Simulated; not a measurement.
# Timings for In2SiH4Cl: PBE0, CCSD(T) and more

In2SiH4Cl has 8 atoms, and is taken here with a charge of +1 and with spin multiplicity 1. A run at the CCSD(T)/def2-SVP level (108 basis functions) took 9.3 s, on 2 threads of an Intel Xeon Platinum 8488C (Sapphire Rapids). Every run below took under ten seconds.

Neighbour distances include: In–Cl 2.86 Å, In–Si 2.70 Å, Si–Cl 2.22 Å, In–H 1.73 Å. Single points, computed with an electronic-structure code. Settings: core potential. Each run used 2 threads of an Intel Xeon Platinum 8488C (Sapphire Rapids).

| Method | Basis | Energy (hartree) | Correlation energy (hartree) | HOMO–LUMO gap (eV) | Wall time | Notes |
| --- | --- | --- | --- | --- | --- | --- |
| PBE0 | def2-TZVPD (237 functions) | −1131.93798 | – | 4.97 | 9.6 s | also forces |
| MP2 | def2-TZVPP (240 functions) | −1129.91341 | −0.85635 | – | 6.9 s | 18 frozen orbitals |
| CCSD(T) | def2-SVP (108 functions) | −1129.23296 | −0.44531 | – | 9.3 s | 18 frozen orbitals |

No ratio to PBE0/def2-TZVPD is drawn for MP2/def2-TZVPP or CCSD(T)/def2-SVP, since the runs differ in settings.

The CCSD(T)/def2-SVP run was launched with `dft run input.yaml --threads 2 --pin off --max-ram 4350MiB --events-out events.jsonl --progress --plain --runs-dir runs`.

Times are wall-clock times, each measured once on a shared host, where other jobs can slow it. The program was a development build of December 2026, and later builds may differ in speed. Unless noted, its times include a search for a lower state from other starts. The results hold for the settings shown, and need not be converged.
